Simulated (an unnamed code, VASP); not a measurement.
# What r²SCAN cost for Mg5O6

The system is a slab of composition Mg5O6. A relaxation of the atoms at the r²SCAN level (11 atoms, 9×9×1 k mesh) needed 2.1 min in the unnamed code, on 1 thread of an Intel Xeon Gold 6455B (Sapphire Rapids).

Starting cell: 11 atoms, edges of 3.008, 3.008 and 27.280 Å, angles of 90°, 90° and 120°. Relaxation of the atoms, computed with VASP 6.6.1. Settings: plane waves to 520 eV with PAW (Mg, O); a 9×9×1 k mesh; no spin polarisation; PBE. Result: no gap.

Another structure of this composition, at the start: 11 atoms, edges of 2.973, 2.973 and 27.137 Å, angles of 90°, 90° and 120°. Relaxation of the atoms, computed with the unnamed code. Further output: fields on a grid. Settings: plane waves to 500 eV with PAW; a 9×9×1 k mesh; no spin polarisation. r²SCAN took 2.1 min on 1 thread of an Intel Xeon Gold 6455B (Sapphire Rapids). Result: no gap.

The r²SCAN run was launched with `dft run input.yaml --threads 1 --pin off --max-ram 2560MiB --backend cpu --events-out ev --progress --plain --runs-dir out`.

Each time is the wall time of a single run on a host shared with other jobs, which makes it rough. The unnamed code was a development build of December 2026, and later builds may differ in speed. The results hold for the settings shown, and need not be converged.
